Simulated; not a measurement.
How long does CCSD(T) take for Sn3O4?

Sn3O4 has 7 atoms, and is taken here with a charge of +1 and with spin multiplicity 2. A run at the CCSD(T)/def2-SVP level (134 basis functions) took 4.8 min, on 4 threads of an Arm Neoverse V1, building on an earlier run.

Neighbour distances: Sn–Sn 3.45 Å, Sn–O 2.04 to 2.29 Å, O–O 1.56 Å. Single points, run with an electronic-structure code. Settings: unrestricted; no search from other starts; core potential; started from an earlier run. Each one ran with 4 threads of an Arm Neoverse V1.

Method     Basis                      Energy (hartree)  Correlation energy (hartree)  Wall time  Notes
PBE-D4     def2-TZVP (274 functions)  −943.43203        –                             11 s       also forces
B97M-V     def2-TZVP (274 functions)  −943.61355        –                             35 s
r²SCAN-D4  def2-TZVP (274 functions)  −943.81102        –                             21 s
HSE06-D4   def2-TZVP (274 functions)  −943.38326        –                             28 s
PBE0-D4    def2-TZVP (274 functions)  −943.39972        –                             33 s
CCSD(T)    def2-SVP (134 functions)   −940.03891        −1.06017                      4.8 min    16 frozen orbitals

No ratio to PBE-D4/def2-TZVP is drawn for the higher levels, since the runs differ in settings. ⟨S²⟩ of the unrestricted determinant reaches 1.00, against 0.75 for a pure spin state.

The CCSD(T)/def2-SVP run was launched with:
    dft run in.yaml --threads 4 --pin off --events-out ev --progress --plain --max-ram 4787MiB

Each time is the wall time of a single run on a host shared with other jobs, which makes it rough. The times of the program are those of a development build of December 2026. The results hold for the settings shown, and need not be converged.
